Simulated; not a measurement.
Timings for CuSi2H4F: PBE0, CCSD(T) and more

CuSi2H4F (SMILES F[SiH2][SiH2][Cu]) has 8 atoms, and is taken here as neutral and with spin multiplicity 1. A run at the CCSD(T)/def2-SVP level (101 basis functions) needed 43 s, on 1 thread of an AMD EPYC (Zen 3). Every run below took under a minute.

Neighbour distances: Cu–Si 2.23 Å, Si–Si 2.33 Å, Si–F 1.64 Å, Si–H 1.50 Å. Single points, run with an electronic-structure code. Each run used 1 thread of an AMD EPYC (Zen 3).

Method   Basis                       Energy (hartree)  Correlation energy (hartree)  HOMO–LUMO gap (eV)  Dipole (D)  Wall time  Notes
PBE0     def2-TZVPD (210 functions)  −2321.29219       –                             4.63                2.99        34 s       also forces
MP2      def2-TZVPP (235 functions)  −2320.04927       −1.36611                      –                   –           25 s       16 frozen orbitals
CCSD(T)  def2-SVP (101 functions)    −2318.91024       −0.79603                      –                   –           43 s       16 frozen orbitals

No ratio to PBE0/def2-TZVPD is drawn for MP2/def2-TZVPP or CCSD(T)/def2-SVP, since the runs differ in settings.

The CCSD(T)/def2-SVP run was launched with:
    dft run input.yaml --threads 1 --pin off --max-ram 2610MiB --events-out events.jsonl --progress --plain --runs-dir runs

Each time is the wall time of a single run on a host shared with other jobs, which makes it rough. The times of the program are those of a development build of December 2026. Unless noted, its times include a search for a lower state from other starts. Results belong to these settings; their convergence is not shown here.
